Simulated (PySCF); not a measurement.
# The cost of calculations on C12H9N2

C12H9N2 (SMILES c1cnc2c(c1)ccc1ccc[nH+]c12) has 23 atoms, and is taken here with a charge of +1 and with spin multiplicity 1. An NMR calculation at the B3LYP/pcSseg-1 level (283 basis functions) needed 79 s in PySCF, on 1 thread of an Intel Xeon Platinum 8375C (Ice Lake).

Neighbour distances: C–N 1.31 to 1.35 Å, C–C 1.36 to 1.43 Å, N–H 1.02 Å, C–H 1.08 Å. NMR calculations, run with PySCF 2.14.0 (with in-house routines). Settings: pcSseg-1 (283 functions); density fitting. Each run used 1 thread of an Intel Xeon Platinum 8375C (Ice Lake).
- PBE: 2.1 min; mean C shielding 43.3 ppm, mean H shielding 22.15 ppm, HOMO–LUMO gap 2.84 eV
- B3LYP: 79 s; mean C shielding 39.4 ppm, mean H shielding 22.31 ppm, HOMO–LUMO gap 4.11 eV
- PBE0: 95 s; mean C shielding 45.2 ppm, mean H shielding 22.05 ppm, HOMO–LUMO gap 4.46 eV

With matching settings and hardware, PBE0 took about 0.76 times as long as PBE. A ratio under one can come from fewer iterations or a quieter host.

Times are wall-clock times, each measured once on a shared host, where other jobs can slow it. Results belong to these settings; their convergence is not shown here.
